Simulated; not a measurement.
# CH8BGaSi: results and run times by method

CH8BGaSi (SMILES C[B]([SiH3])[GaH2]) has 12 atoms, and is taken here as neutral and with spin multiplicity 1. A run at the CCSD(T)/def2-TZVPP level (264 basis functions) finished in 3.9 min, on 4 threads of an Arm Neoverse V1.

Neighbour distances include: Ga–B 2.07 Å, B–Si 2.02 Å, B–C 1.56 Å, Ga–H 1.58 Å. Single points, run with an electronic-structure code. Each run used 4 threads of an Arm Neoverse V1.

| Method | Basis | Energy (hartree) | Correlation energy (hartree) | HOMO–LUMO gap (eV) | Dipole (D) | Wall time | Notes |
| --- | --- | --- | --- | --- | --- | --- | --- |
| BLYP-D4 | def2-TZVPP (264 functions) | −2282.12854 | – | 2.84 | – | 2.9 s |  |
| revPBE-D4 | def2-TZVPP (264 functions) | −2281.89843 | – | 2.80 | – | 2.9 s |  |
| B97M-V | def2-TZVPP (264 functions) | −2281.67026 | – | 3.25 | – | 14 s |  |
| r²SCAN-D4 | def2-TZVPP (264 functions) | −2282.01112 | – | 3.22 | 1.55 | 6.5 s | also forces |
| HSE06-D4 | def2-TZVPP (264 functions) | −2281.62014 | – | 3.96 | – | 4.8 s |  |
| PBE0-D4 | def2-TZVPP (264 functions) | −2281.63321 | – | 4.74 | – | 4.5 s |  |
| ωB97X-V | def2-TZVPP (264 functions) | −2281.85491 | – | 9.15 | – | 12 s |  |
| B2PLYP | def2-TZVPP (264 functions) | −2281.53106 | – | – | – | 8.0 s | 16 frozen orbitals |
| MP2 | def2-QZVPP (513 functions) | −2280.33777 | −0.91158 | – | – | 35 s | 16 frozen orbitals |
| RPA@PBE | def2-TZVPP (264 functions) | −2280.44618 | −1.14093 | – | – | 7.5 s | 16 frozen orbitals |
| CCSD(T) | def2-TZVPP (264 functions) | −2280.09189 | −0.71812 | – | – | 3.9 min | 16 frozen orbitals |

On like hardware and at like settings, B2PLYP/def2-TZVPP took about 2.8 times as long as BLYP-D4/def2-TZVPP, RPA@PBE/def2-TZVPP about 2.6 times and CCSD(T)/def2-TZVPP about 80 times. No ratio to BLYP-D4/def2-TZVPP is drawn for r²SCAN-D4/def2-TZVPP or MP2/def2-QZVPP, since the runs differ in settings.

The CCSD(T)/def2-TZVPP run was launched with `dft run in.yaml --threads 4 --pin off --events-out ev --progress --plain --max-ram 10444MiB`.

Each time is the wall time of a single run on a host shared with other jobs, which makes it rough. The times of the program are those of a development build of December 2026. Unless noted, its times include a search for a lower state from other starts. The results hold for the settings shown, and need not be converged.
